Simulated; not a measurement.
# How long does HSE06 take for CaSi11N16?

The system is a supercell of composition CaSi11N16 with a charge of −1 per cell. A run at the HSE06 level (28 atoms, 1×1×1 shifted k mesh) took 34 s, on one NVIDIA H100 GPU and 2 threads of an AMD EPYC 7R13 (Zen 3), building on an earlier run. Every run below took under a minute.

Cell: 28 atoms, edges of 7.663, 7.663 and 5.852 Å, angles of 90°, 90° and 120°, 10.63 Å³ per atom. Single points with forces, computed with an electronic-structure code. Settings: a 1×1×1 shifted k mesh; spin-polarised; total moment held. Hardware for each run: one NVIDIA H100 GPU and 2 threads of an AMD EPYC 7R13 (Zen 3).
- PBE (plane waves to 550 eV with PAW (an earlier set)): 16 s; gap 0.65 eV, largest force 0.015 eV/Å, net moment 1.00 μB
- r²SCAN (plane waves to 500 eV with PAW (an earlier set)): 23 s; gap 1.01 eV, largest force 0.415 eV/Å, net moment 1.00 μB
- HSE06 (plane waves to 420 eV with PAW (an earlier set); started from an earlier run; also populations, field gradients and analysis of states): 34 s; gap 1.96 eV, largest force 0.646 eV/Å, net moment 1.00 μB

No ratio to PBE is drawn for r²SCAN or HSE06, since the runs differ in settings. At one k point in this cell, the results of HSE06 may be off.

Each time is the wall time of a single run on a shared host, where other jobs can slow it. Other jobs may have used the GPU too. The times of the program are those of a development build of December 2026. With spin, its times can include a search for a lower state. Gaps lie between the cell's highest filled and lowest empty level on the k mesh. The 1×1×1 mesh is coarse, and a denser one would cost more. Results belong to these settings; their convergence is not shown here.
